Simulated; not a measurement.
# The cost of calculations on BNHS

BNHS has 4 atoms, and is taken here with a charge of +1 and with spin multiplicity 5, which need not be its ground state. A run at the CCSDT(Q)/cc-pVDZ level (51 basis functions) needed 69 s, on 1 thread of an AMD EPYC 7B13 (Zen 3). Every run below took under five minutes.

Neighbour distances: N–S 1.54 Å, B–N 1.41 Å, B–H 1.20 Å. Single points, computed with an electronic-structure code. Each one ran with 1 thread of an AMD EPYC 7B13 (Zen 3).

| Method | Basis | Energy (hartree) | Correlation energy (hartree) | Wall time | Notes |
| --- | --- | --- | --- | --- | --- |
| LDA | cc-pVDZ (51 functions) | −475.69718 | – | 1.6 s | unrestricted |
| PBE | cc-pVDZ (51 functions) | −477.54155 | – | 2.9 s | unrestricted |
| r²SCAN | cc-pVDZ (51 functions) | −477.74453 | – | 7.5 s | unrestricted |
| HF | cc-pVDZ (51 functions) | −476.75792 | – | 2.3 s | unrestricted |
| B3LYP | cc-pVDZ (51 functions) | −477.82910 | – | 1.9 s | unrestricted |
| PBE0 | cc-pVDZ (51 functions) | −477.57253 | – | 2.2 s | unrestricted |
| ωB97M-V | cc-pVDZ (51 functions) | −477.74744 | – | 8.5 s | unrestricted |
| B2PLYP | cc-pVDZ (51 functions) | −477.58738 | – | 3.6 s | 7 frozen orbitals; unrestricted |
| MP2 | cc-pVDZ (51 functions) | −477.02231 | −0.27562 | 2.4 s | 7 frozen orbitals; restricted open-shell |
| RPA@PBE | cc-pVDZ (51 functions) | −477.22827 | −0.53884 | 3.8 s | 7 frozen orbitals; unrestricted |
| CCSD(T) | cc-pVDZ (51 functions) | −477.06978 | −0.31186 | 10 s | 7 frozen orbitals; unrestricted |
| CCSDT(Q) | cc-pVDZ (51 functions) | −477.07301 | −0.31509 | 69 s | 7 frozen orbitals; unrestricted |
| CCSDTQ | STO-3G (20 functions) | −471.55957 | −0.09489 | 60 s | 7 frozen orbitals; unrestricted |

No ratio to PBE/cc-pVDZ is drawn for the higher levels, because of different settings or searches for a lower state. CCSDT(Q)/cc-pVDZ lies 3.23 millihartree below CCSD(T)/cc-pVDZ. The T1 diagnostic reaches 0.058, so coupled cluster is less dependable here than usual.

The CCSDT(Q)/cc-pVDZ run was launched with `dft run in.yaml --threads 1 --pin off --events-out ev --progress --plain --max-ram 2393MiB`.

Each time is the wall time of a single run on a host shared with other jobs, which makes it rough. The program was a development build of December 2026, and later builds may differ in speed. Unless noted, its times include a search for a lower state from other starts. The results hold for the settings shown, and need not be converged.
